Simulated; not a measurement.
# What r²SCAN and CCSD(T) cost for C5H8OSi

C5H8OSi (SMILES O=CC=CC=C[SiH3]) has 15 atoms, and is taken here as neutral and with spin multiplicity 1. A run at the CCSD(T)/def2-SVP level (142 basis functions) needed 27 s, on 2 threads of an Intel Xeon Platinum 8488C (Sapphire Rapids).

Neighbour distances include: Si–C 1.87 Å, C–O 1.21 Å, C–C 1.35 to 1.47 Å, Si–H 1.49 to 1.50 Å. Single points, run with an electronic-structure code. Each run used 2 threads of an Intel Xeon Platinum 8488C (Sapphire Rapids).
- MP2 (def2-TZVPP, 340 functions; 11 frozen orbitals): 14 s; energy −559.00609 hartree, correlation energy −1.14437 hartree
- CCSD(T) (def2-SVP, 142 functions; 11 frozen orbitals): 27 s; energy −558.49059 hartree, correlation energy −1.03584 hartree

No cost ratio is given, since the runs differ in settings.

Another geometry was used too. Neighbour distances include: Si–C 1.88 Å, C–O 1.21 Å, C–C 1.34 to 1.45 Å, Si–H 1.46 Å. Single point, computed with an electronic-structure code. Settings: def2-SVP (142 functions); no search from other starts. r²SCAN-D4 took 1.9 s on 2 threads of an Intel Xeon Platinum 8488C (Sapphire Rapids). Result: energy −559.53246 hartree, HOMO–LUMO gap 2.76 eV.

The CCSD(T)/def2-SVP run was launched with `dft run input.yaml --threads 2 --pin off --max-ram 5220MiB --events-out events.jsonl --progress --plain --runs-dir runs`.

Times are wall-clock times, each measured once on a host shared with other jobs, which makes it rough. The program was a development build of December 2026, and later builds may differ in speed. Unless noted, its times include a search for a lower state from other starts. The results hold for the settings shown, and need not be converged.
